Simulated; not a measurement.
What PBE and B3LYP cost for C6Fe

C6Fe has 7 atoms, and is taken here as neutral and with spin multiplicity 1. A run at the B3LYP-D4/def2-TZVP level (231 basis functions) finished in 7.5 s, on 4 threads of an Intel Xeon Platinum 8559C (Emerald Rapids), building on an earlier run. Every run below took under ten seconds.

Neighbour distances: Fe–C 1.81 Å, C–C 1.31 to 1.50 Å. Single points, run with an electronic-structure code. Settings: def2-TZVP (231 functions); no search from other starts; started from an earlier run. Each one ran with 4 threads of an Intel Xeon Platinum 8559C (Emerald Rapids).

Method     Energy (hartree)  HOMO–LUMO gap (eV)  Dipole (D)  Wall time  Notes
PBE-D4     −1491.56736       –                   4.73        3.0 s      also forces
r²SCAN-D4  −1491.89248       0.15                –           7.0 s
B3LYP-D4   −1492.06907       2.46                –           7.5 s
LC-ωPBE    −1491.60177       7.86                –           8.0 s
PBE0-D4    −1491.51512       3.12                –           8.5 s

No ratio to PBE-D4 is drawn for the higher levels, since the runs differ in settings.

The B3LYP-D4 run was launched with:
    dft run in.yaml --threads 4 --pin off --events-out ev --progress --plain --max-ram 4787MiB

Times are wall-clock times, each measured once on a shared host, where other jobs can slow it. The times of the program are those of a development build of December 2026. Results belong to these settings; their convergence is not shown here.
